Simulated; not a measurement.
# Timings for CH2AlBrSi: HF and r²SCAN

CH2AlBrSi (SMILES C=[Si-][Al+][Br]) has 6 atoms, and is taken here as neutral and with spin multiplicity 1. A run at the r²SCAN-D4/def2-SVP level (92 basis functions) finished in 1.9 s, on 2 threads of an Arm Neoverse V1. Every run below took under ten seconds.

Neighbour distances: Al–Br 2.32 Å, Al–Si 2.40 Å, Si–C 1.78 Å, C–H 1.08 Å. Single points, run with an electronic-structure code. Each one ran with 2 threads of an Arm Neoverse V1.
- r²SCAN-D4 (def2-SVP, 92 functions; no search from other starts): 1.9 s; energy −3144.76312 hartree
- HF (STO-3G, 43 functions): 0.20 s; energy −3107.76334 hartree

No ratio is drawn from the two times, since the runs differ in settings.

The r²SCAN-D4/def2-SVP run was launched with `dft run input.yaml --threads 2 --pin off --max-ram 4350MiB --events-out events.jsonl --progress --plain --runs-dir runs`.

Times are wall-clock times, each measured once on a host shared with other jobs, which makes it rough. The times of the program are those of a development build of December 2026. Unless noted, its times include a search for a lower state from other starts. Results belong to these settings; their convergence is not shown here.
